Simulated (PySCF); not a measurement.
# C4H4F3N at 2 levels of theory: results, times and hardware

C4H4F3N (SMILES C=CN=CC(F)(F)F) has 12 atoms, and is taken here as neutral and with spin multiplicity 1. An NMR calculation at the PBE0/pcSseg-1 level (156 basis functions) finished in 20 s in PySCF, on 1 thread of an Arm Neoverse V1. Every run below took under a minute.

Neighbour distances: C–F 1.33 to 1.35 Å, C–N 1.26 to 1.38 Å, C–C 1.33 to 1.50 Å, C–H 1.08 to 1.10 Å. NMR calculations with field gradients and fields on a grid, run with PySCF 2.14.0 (with in-house routines). Settings: density fitting. Each run used 1 thread of an Arm Neoverse V1.

| Method | Basis | Mean C shielding (ppm) | Mean H shielding (ppm) | HOMO–LUMO gap (eV) | Wall time |
| --- | --- | --- | --- | --- | --- |
| B3LYP | 3-21G (80 functions) | 79.7 | 26.38 | 5.56 | 10 s |
| PBE0 | pcSseg-1 (156 functions) | 44.9 | 24.90 | 5.95 | 20 s |

No cost ratio is given, since the runs differ in settings.

Times are wall-clock times, each measured once on a shared host, where other jobs can slow it. The results hold for the settings shown, and need not be converged.
